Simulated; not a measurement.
# The cost of calculations on Hf4

Hf4 has 4 atoms, and is taken here with a charge of −1 and with spin multiplicity 2. A run at the RPA@PBE/def2-TZVPD level (172 basis functions) needed 18 s, on 4 threads of an Arm Neoverse V2, building on an earlier run. Every run below took under five minutes.

Neighbour distances: Hf–Hf 2.78 to 2.88 Å. Single points, computed with an electronic-structure code. Settings: def2-TZVPD (172 functions); unrestricted; no search from other starts; core potential; started from an earlier run. Each run used 4 threads of an Arm Neoverse V2.

| Method | Energy (hartree) | Correlation energy (hartree) | Wall time | Notes |
| --- | --- | --- | --- | --- |
| PBE-D4 | −191.97398 | – | 21 s |  |
| revPBE-D4 | −192.08790 | – | 22 s |  |
| r²SCAN-D4 | −191.92116 | – | 99 s | also forces |
| B3LYP-D4 | −191.89211 | – | 27 s |  |
| HSE06-D4 | −191.78505 | – | 25 s |  |
| PBE0-D4 | −191.78514 | – | 26 s |  |
| MP2 | −190.68340 | −1.10503 | 11 s | no frozen orbitals |
| RPA@PBE | −191.22207 | −1.82319 | 18 s | no frozen orbitals |

No ratio to PBE-D4 is drawn for the higher levels, because of different settings or a start from an earlier run. The highest filled level lies above zero in at least one run, where the extra charge is then held only by the finite basis. ⟨S²⟩ of the unrestricted determinant reaches 5.12, against 0.75 for a pure spin state.

The RPA@PBE run was launched with `dft run in.yaml --threads 4 --pin off --events-out ev --progress --plain --max-ram 3916MiB`.

Times are wall-clock times, each measured once on a host shared with other jobs, which makes it rough. The program was a development build of December 2026, and later builds may differ in speed. Results belong to these settings; their convergence is not shown here.
